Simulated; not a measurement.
# What HF and r²SCAN cost for BSi2H6OF

BSi2H6OF has 11 atoms, and is taken here as neutral and with spin multiplicity 1. A run at the r²SCAN-D4/def2-SVP level (108 basis functions) finished in 1.9 s, on 2 threads of an Intel Xeon Platinum 8259CL (Cascade Lake). Every run below took under ten seconds.

Neighbour distances include: Si–F 1.67 Å, Si–O 1.62 Å, B–Si 1.94 Å, Si–H 1.47 to 1.48 Å. No bond of normal length joins BSiH5O and SiHF, which come within 1.91 Å. Single points, run with an electronic-structure code. Each one ran with 2 threads of an Intel Xeon Platinum 8259CL (Cascade Lake).

| Method | Basis | Energy (hartree) | HOMO–LUMO gap (eV) | Wall time | Notes |
| --- | --- | --- | --- | --- | --- |
| r²SCAN-D4 | def2-SVP (108 functions) | −781.99605 | 2.90 | 1.9 s | no search from other starts |
| HF | STO-3G (39 functions) | −770.86536 | – | 0.30 s |  |

No ratio is drawn from the two times, since the runs differ in settings.

The r²SCAN-D4/def2-SVP run was launched with `dft run input.yaml --threads 2 --pin off --max-ram 4350MiB --events-out events.jsonl --progress --plain --runs-dir runs`.

Each time is the wall time of a single run on a host shared with other jobs, which makes it rough. The program was a development build of December 2026, and later builds may differ in speed. Unless noted, its times include a search for a lower state from other starts. Results belong to these settings; their convergence is not shown here.
